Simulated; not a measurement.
CGeLiS: results and run times by method

CGeLiS (SMILES [Li][C]#[Ge][S]) has 4 atoms, and is taken here as neutral and with spin multiplicity 2. A run at the r²SCAN-D4/def2-SVP level (73 basis functions) needed 15 s, on 1 thread of an AMD EPYC (Zen 3). Every run below took under a minute.

Neighbour distances: Ge–S 2.09 Å, Ge–C 1.83 Å, Li–C 1.90 Å. Single points, computed with an electronic-structure code. Settings: unrestricted. Each one ran with 1 thread of an AMD EPYC (Zen 3).

Method     Basis                    Energy (hartree)  Wall time  Notes
r²SCAN-D4  def2-SVP (73 functions)  −2520.24522       15 s       no search from other starts
HF         STO-3G (37 functions)    −2489.55004       11 s

No cost ratio is given, since the runs differ in settings. ⟨S²⟩ of the unrestricted determinant reaches 1.86, against 0.75 for a pure spin state. A busy host probably lengthened the run of HF/STO-3G.

The r²SCAN-D4/def2-SVP run was launched with:
    dft run input.yaml --threads 1 --pin off --max-ram 2610MiB --events-out events.jsonl --progress --plain --runs-dir runs

Times are wall-clock times, each measured once on a shared host, where other jobs can slow it. The program was a development build of December 2026, and later builds may differ in speed. Unless noted, its times include a search for a lower state from other starts. Results belong to these settings; their convergence is not shown here.
